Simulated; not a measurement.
# The cost of calculations on SiH2SeCl2

SiH2SeCl2 (SMILES Cl[SiH](Cl)[SeH]) has 6 atoms, and is taken here as neutral and with spin multiplicity 1. A run at the CCSD(T)/def2-TZVPP level (202 basis functions) finished in 66 s, on 4 threads of an Arm Neoverse V2.

Neighbour distances: Si–Se 2.26 Å, Si–Cl 2.04 Å, Se–H 1.47 Å, Si–H 1.47 Å. Single points, run with an electronic-structure code. Each run used 4 threads of an Arm Neoverse V2.

| Method | Basis | Energy (hartree) | Correlation energy (hartree) | HOMO–LUMO gap (eV) | Dipole (D) | Wall time | Notes |
| --- | --- | --- | --- | --- | --- | --- | --- |
| LDA | def2-TZVPP (202 functions) | −3605.25987 | – | 4.96 | – | 1.0 s |  |
| revPBE-D4 | def2-TZVPP (202 functions) | −3612.40802 | – | 5.04 | – | 1.7 s |  |
| B97M-V | def2-TZVPP (202 functions) | −3612.07133 | – | 5.60 | – | 7.5 s |  |
| r²SCAN-D4 | def2-TZVPP (202 functions) | −3612.72692 | – | 5.57 | 1.27 | 4.4 s | also forces |
| HSE06-D4 | def2-TZVPP (202 functions) | −3612.10114 | – | 6.30 | – | 3.2 s |  |
| PBE0-D4 | def2-TZVPP (202 functions) | −3612.12029 | – | 7.07 | – | 2.9 s |  |
| ωB97X-V | def2-TZVPP (202 functions) | −3612.41731 | – | 11.52 | – | 7.0 s |  |
| B2PLYP | def2-TZVPP (202 functions) | −3612.06084 | – | – | – | 4.1 s | 24 frozen orbitals |
| MP2 | def2-QZVPP (359 functions) | −3610.31928 | −1.12308 | – | – | 13 s | 24 frozen orbitals |
| RPA@PBE | def2-TZVPP (202 functions) | −3610.29984 | −1.24390 | – | – | 3.4 s | 24 frozen orbitals |
| CCSD(T) | def2-TZVPP (202 functions) | −3609.96246 | −0.84818 | – | – | 66 s | 24 frozen orbitals |

With matching settings and hardware, B2PLYP/def2-TZVPP took about 4.1 times as long as LDA/def2-TZVPP, RPA@PBE/def2-TZVPP about 3.4 times and CCSD(T)/def2-TZVPP about 66 times. No ratio to LDA/def2-TZVPP is drawn for r²SCAN-D4/def2-TZVPP or MP2/def2-QZVPP, since the runs differ in settings.

The CCSD(T)/def2-TZVPP run was launched with `dft run in.yaml --threads 4 --pin off --events-out ev --progress --plain --max-ram 10444MiB`.

Each time is the wall time of a single run on a host shared with other jobs, which makes it rough. The times of the program are those of a development build of December 2026. Unless noted, its times include a search for a lower state from other starts. The results hold for the settings shown, and need not be converged.
